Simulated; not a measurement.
# How long does r²SCAN take for CH2OSn2?

CH2OSn2 (SMILES O=[CH][Sn]#[SnH]) has 6 atoms, and is taken here as neutral and with spin multiplicity 1. A run at the r²SCAN-D4/def2-SVP level (90 basis functions) needed 5.4 s, on 1 thread of an Intel Xeon at 2.5 GHz (Skylake/Cascade Lake). Every run below took under ten seconds.

Neighbour distances include: Sn–Sn 2.83 Å, Sn–C 2.24 Å, C–O 1.20 Å, Sn–H 1.80 Å. Single points, computed with an electronic-structure code. Hardware for each run: 1 thread of an Intel Xeon at 2.5 GHz (Skylake/Cascade Lake).

| Method | Basis | Energy (hartree) | Wall time | Notes |
| --- | --- | --- | --- | --- |
| r²SCAN-D4 | def2-SVP (90 functions) | −543.08740 | 5.4 s | no search from other starts; core potential |
| HF | STO-3G (66 functions) | −12038.89009 | 5.7 s |  |

No cost ratio is given, since the runs differ in settings.

The r²SCAN-D4/def2-SVP run was launched with `dft run input.yaml --threads 1 --pin off --max-ram 2610MiB --events-out events.jsonl --progress --plain --runs-dir runs`.

Times are wall-clock times, each measured once on a shared host, where other jobs can slow it. The program was a development build of December 2026, and later builds may differ in speed. Unless noted, its times include a search for a lower state from other starts. The results hold for the settings shown, and need not be converged.
